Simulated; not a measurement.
# What LDA and r²SCAN cost for ScC2

The system is a crystal of composition ScC2. A run at the r²SCAN level (3 atoms, 14×14×14 k mesh) finished in 8.4 s, on 2 threads of an Arm Neoverse V2. Every run below took under ten seconds.

Cell: 3 atoms, space group I4/mmm, edges of 3.795 Å, angles of 126°, 126° and 79.9°, 11.52 Å³ per atom. Single points with forces, stress and populations, computed with an electronic-structure code. Settings: a 14×14×14 k mesh; no spin polarisation. Hardware for each run: 2 threads of an Arm Neoverse V2.

| Method | Basis | Gap (eV) | Pressure (GPa) | Largest force (eV/Å) | Wall time | Notes |
| --- | --- | --- | --- | --- | --- | --- |
| LDA | PAW, 420 eV | none | −9.1 | 0.352 | 3.2 s |  |
| PBEsol | PAW, 420 eV | none | −4.5 | 0.098 | 3.3 s |  |
| r²SCAN | PAW, 500 eV | none | −1.5 | 0.465 | 8.4 s | also fields on a grid |

No ratio to LDA is drawn for r²SCAN, since the runs differ in settings.

The r²SCAN run was launched with `dft run input.yaml --threads 2 --pin off --max-ram 2662MiB --backend cpu --events-out ev --progress --plain --runs-dir out`.

Each time is the wall time of a single run on a shared host, where other jobs can slow it. The program was a development build of December 2026, and later builds may differ in speed. The results hold for the settings shown, and need not be converged.
